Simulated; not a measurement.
# The cost of calculations on CoSi127

The system is a supercell of composition CoSi127 with a charge of −2 per cell. A run at the HSE06 level (128 atoms, 1×1×1 shifted k mesh) needed 5.1 min, on one NVIDIA H100 GPU and 4 threads of an AMD EPYC 7R13 (Zen 3), building on an earlier run.

Cell: 128 atoms, edges of 15.471 Å, angles of 60°, 20.46 Å³ per atom. Single points with forces, computed with an electronic-structure code. Settings: spin-polarised; total moment held. Each run used one NVIDIA H100 GPU and 4 threads of an AMD EPYC 7R13 (Zen 3).

| Method | Basis | k mesh | Gap (eV) | Largest force (eV/Å) | Net moment (μB) | Wall time | Notes |
| --- | --- | --- | --- | --- | --- | --- | --- |
| PBE | PAW (an earlier set), 420 eV | 2×2×2 shifted | none | 0.233 | 1.00 | 55 s | started from an earlier run; also populations, field gradients and analysis of states |
| r²SCAN | PAW (an earlier set), 500 eV | 2×2×2 shifted | none | 0.303 | 1.00 | 31 s |  |
| HSE06 | PAW (an earlier set), 420 eV | 1×1×1 shifted | – | 0.745 | – | 5.1 min | started from an earlier run; also populations, field gradients and analysis of states |

No ratio to PBE is drawn for r²SCAN or HSE06, since the runs differ in settings. At one k point in this cell, the results of HSE06 may be off.

Each time is the wall time of a single run on a host shared with other jobs, which makes it rough. Other jobs may have used the GPU too. The program was a development build of December 2026, and later builds may differ in speed. With spin, its times can include a search for a lower state. Some runs may not have reached the lowest state. Results belong to these settings; their convergence is not shown here.
